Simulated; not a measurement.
# What PBE and r²SCAN cost for MgAu4Se4O12Cl4

The system is a periodic cell of composition MgAu4Se4O12Cl4. A run at the r²SCAN level (25 atoms, 6×4×3 k mesh) needed 17 min, on 2 threads of an Intel Xeon at 2.5 GHz (Skylake/Cascade Lake).

Cell: 25 atoms, space group P1, edges of 5.329, 10.028 and 10.899 Å, angles of 82.4°, 86.5° and 88.3°, 23.05 Å³ per atom. Single points with forces, stress, populations and field gradients, computed with an electronic-structure code. Settings: no spin polarisation. Hardware for each run: 2 threads of an Intel Xeon at 2.5 GHz (Skylake/Cascade Lake).

| Method | Basis | k mesh | Gap (eV) | Pressure (GPa) | Largest force (eV/Å) | Wall time | Notes |
| --- | --- | --- | --- | --- | --- | --- | --- |
| PBE | PAW, 420 eV | 6×3×3 | none | −0.7 | 0.290 | 6.7 min |  |
| r²SCAN | PAW, 500 eV | 6×4×3 | none | −3.3 | 1.153 | 17 min | also fields on a grid |

No cost ratio is given, since the runs differ in settings.

The r²SCAN run was launched with `dft run input.yaml --threads 2 --pin off --max-ram 5120MiB --backend cpu --events-out ev --progress --plain --runs-dir out`.

Each time is the wall time of a single run on a host shared with other jobs, which makes it rough. The program was a development build of December 2026, and later builds may differ in speed. The results hold for the settings shown, and need not be converged.
